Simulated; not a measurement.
# The cost of calculations on CH4AlS

CH4AlS (SMILES [AlH3-][CH]=S) has 7 atoms, and is taken here with a charge of −1 and with spin multiplicity 1. A run at the CCSD(T)/def2-SVPD level (103 basis functions) finished in 4.5 s, on 2 threads of an Arm Neoverse V1. Every run below took under ten seconds.

Neighbour distances: C–S 1.64 Å, Al–C 2.04 Å, Al–H 1.63 to 1.64 Å, C–H 1.11 Å. Single points, run with an electronic-structure code. Each run used 2 threads of an Arm Neoverse V1.

| Method | Basis | Energy (hartree) | Correlation energy (hartree) | Wall time | Notes |
| --- | --- | --- | --- | --- | --- |
| MP2 | def2-TZVPPD (204 functions) | −680.11377 | −0.44154 | 3.9 s | 11 frozen orbitals |
| CCSD(T) | def2-SVPD (103 functions) | −679.84385 | −0.43081 | 4.5 s | 11 frozen orbitals |

No ratio is drawn from the two times, since the runs differ in settings.

The CCSD(T)/def2-SVPD run was launched with `dft run input.yaml --threads 2 --pin off --max-ram 4350MiB --events-out events.jsonl --progress --plain --runs-dir runs`.

Times are wall-clock times, each measured once on a shared host, where other jobs can slow it. The times of the program are those of a development build of December 2026. Unless noted, its times include a search for a lower state from other starts. The results hold for the settings shown, and need not be converged.
